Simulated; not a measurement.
# BSiH3SO at 6 levels of theory: results, times and hardware

BSiH3SO has 7 atoms, and is taken here as neutral and with spin multiplicity 1. A run at the CCSD(T)/def2-TZVPP level (188 basis functions) finished in 49 s, on 2 threads of an Arm Neoverse V2.

Neighbour distances include: Si–S 2.15 Å, Si–O 1.64 Å, B–O 1.34 Å, S–H 1.34 Å. Single points, run with an electronic-structure code. Settings: def2-TZVPP (188 functions). Hardware for each run: 2 threads of an Arm Neoverse V2.

| Method | Energy (hartree) | Correlation energy (hartree) | HOMO–LUMO gap (eV) | Wall time | Notes |
| --- | --- | --- | --- | --- | --- |
| PBE-D4 | −789.25822 | – | – | 2.1 s |  |
| r²SCAN-D4 | −789.58704 | – | – | 5.0 s |  |
| B3LYP-D4 | −789.75482 | – | – | 2.6 s |  |
| PBE0-D4 | −789.32038 | – | 5.17 | 2.9 s |  |
| ωB97M-V | −789.62433 | – | – | 9.5 s |  |
| CCSD(T) | −788.57889 | −0.67554 | – | 49 s | 12 frozen orbitals |

With matching settings and hardware, r²SCAN-D4 took about 2.4 times as long as PBE-D4, ωB97M-V about 4.6 times and CCSD(T) about 24 times.

The CCSD(T) run was launched with `dft run in.yaml --threads 2 --pin off --events-out ev --progress --plain --max-ram 4352MiB`.

Each time is the wall time of a single run on a shared host, where other jobs can slow it. The program was a development build of December 2026, and later builds may differ in speed. Unless noted, its times include a search for a lower state from other starts. The results hold for the settings shown, and need not be converged.
